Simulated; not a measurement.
# How long does PBE-QIDH take for CH4BNSe?

CH4BNSe has 8 atoms, and is taken here with a charge of −1 and with spin multiplicity 2. A run at the PBE-QIDH/def2-TZVP level (165 basis functions) needed 35 s, on 2 threads of an Arm Neoverse V1. Every run below took under a minute.

Neighbour distances include: B–Se 1.96 Å, C–N 1.24 Å, B–N 1.35 Å, Se–H 1.47 Å. Single point, computed with an electronic-structure code. Settings: def2-TZVP (165 functions); unrestricted. PBE-QIDH (12 frozen orbitals) took 35 s on 2 threads of an Arm Neoverse V1. Result: energy −2520.93119 hartree.

Another geometry was used too. Neighbour distances include: B–Se 1.72 Å, C–N 1.15 Å, B–N 1.76 Å, Se–H 1.44 Å. No bond of normal length joins CH3BNSe and H, which come within 1.55 Å. The geometry need not be a minimum. Single point, computed with an electronic-structure code. Settings: def2-SVP (94 functions); unrestricted. r²SCAN50-D4 took 29 s on 2 threads of an Arm Neoverse V1. Result: energy −2520.96165 hartree.

The PBE-QIDH/def2-TZVP run was launched with `dft run in.yaml --threads 2 --pin off --events-out ev --progress --plain --max-ram 4352MiB`.

Times are wall-clock times, each measured once on a host shared with other jobs, which makes it rough. The times of the program are those of a development build of December 2026. Unless noted, its times include a search for a lower state from other starts. Results belong to these settings; their convergence is not shown here.
